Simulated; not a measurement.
# How long does r²SCAN take for CH2ClF3Si?

CH2ClF3Si (SMILES FC(Cl)[SiH](F)F) has 8 atoms, and is taken here as neutral and with spin multiplicity 1. A run at the r²SCAN-D4/def2-SVP level (102 basis functions) took 0.95 s, on 2 threads of an Intel Xeon 6975P-C (Granite Rapids).

Neighbour distances include: C–Cl 1.79 Å, Si–F 1.59 Å, Si–C 1.92 Å, C–F 1.36 Å. Single points, computed with an electronic-structure code. Each one ran with 2 threads of an Intel Xeon 6975P-C (Granite Rapids).
- r²SCAN-D4 (def2-SVP, 102 functions; no search from other starts): 0.95 s; energy −1087.93457 hartree, HOMO–LUMO gap 6.78 eV
- HF (STO-3G, 40 functions): 0.16 s; energy −1072.90896 hartree

No ratio is drawn from the two times, since the runs differ in settings.

The r²SCAN-D4/def2-SVP run was launched with `dft run input.yaml --threads 2 --pin off --max-ram 4350MiB --events-out events.jsonl --progress --plain --runs-dir runs`.

Each time is the wall time of a single run on a host shared with other jobs, which makes it rough. The program was a development build of December 2026, and later builds may differ in speed. Unless noted, its times include a search for a lower state from other starts. Results belong to these settings; their convergence is not shown here.
